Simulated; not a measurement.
What HF and r²SCAN cost for C5H7FOSe

C5H7FOSe (SMILES FC1C=COCC[Se]1) has 15 atoms, and is taken here as neutral and with spin multiplicity 1. A run at the r²SCAN-D4/def2-SVP level (165 basis functions) needed 3.3 s, on 4 threads of an Arm Neoverse V1. Every run below took under ten seconds.

Neighbour distances include: C–Se 1.98 to 1.99 Å, C–F 1.38 Å, C–O 1.34 to 1.42 Å, C–C 1.33 to 1.52 Å. Single points, run with an electronic-structure code. Hardware for each run: 4 threads of an Arm Neoverse V1.

Method     Basis                     Energy (hartree)  Wall time  Notes
r²SCAN-D4  def2-SVP (165 functions)  −2770.54924       3.3 s      no search from other starts
HF         STO-3G (60 functions)     −2736.50863       0.45 s

No cost ratio is given, since the runs differ in settings.

The r²SCAN-D4/def2-SVP run was launched with:
    dft run input.yaml --threads 4 --pin off --max-ram 7830MiB --events-out events.jsonl --progress --plain --runs-dir runs

Each time is the wall time of a single run on a host shared with other jobs, which makes it rough. The program was a development build of December 2026, and later builds may differ in speed. Unless noted, its times include a search for a lower state from other starts. The results hold for the settings shown, and need not be converged.
